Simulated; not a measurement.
# BaZnCl4: results and run times by method

The system is a periodic cell of composition BaZnCl4. A run at the HSE06 level (24 atoms, 2×2×2 k mesh) needed 5.0 min, on 6 threads of an AMD EPYC 9R45 (Zen 5). Every run below took under ten minutes.

Cell: 24 atoms, space group Pbcn, edges of 6.510, 15.389 and 6.874 Å, angles of 90°, 28.69 Å³ per atom. Single points with forces, stress, DOS, Bader charges, populations and fields on a grid, computed with an electronic-structure code. Settings: no spin polarisation. Each one ran with 6 threads of an AMD EPYC 9R45 (Zen 5).

| Method | Basis | k mesh | Gap (eV) | Pressure (GPa) | Largest force (eV/Å) | Wall time | Notes |
| --- | --- | --- | --- | --- | --- | --- | --- |
| r²SCAN | PAW (an earlier set), 500 eV | 4×2×4 | 5.41 | 0.0 | 0.005 | 69 s | also bands on a path |
| HSE06 | PAW (an earlier set), 420 eV | 2×2×2 | 6.21 | 0.5 | 0.086 | 5.0 min | also bands on a path |
| PBE0 | PAW (an earlier set), 420 eV | 2×2×2 | 6.94 | 0.4 | 0.076 | 2.8 min |  |

No ratio to r²SCAN is drawn for HSE06 or PBE0, since the runs differ in settings.

Starting cell: 24 atoms, space group Pbcn, edges of 6.490, 15.374 and 6.824 Å, angles of 90°, 28.37 Å³ per atom. Relaxation of cell and atoms, run with an electronic-structure code. Settings: plane waves to 500 eV with PAW (an earlier set); a 4×2×4 k mesh; no spin polarisation. r²SCAN took 73 s on 6 threads of an AMD EPYC 9R45 (Zen 5). Result: relaxed volume 28.69 Å³/atom, gap 5.41 eV.

The HSE06 run was launched with `dft run input.yaml --threads 6 --pin off --max-ram 14336MiB --backend cpu --events-out ev --progress --plain --runs-dir out`.

Each time is the wall time of a single run on a host shared with other jobs, which makes it rough. The times of the program are those of a development build of December 2026. Gaps are read on the k mesh, which can miss the band edges. Results belong to these settings; their convergence is not shown here.
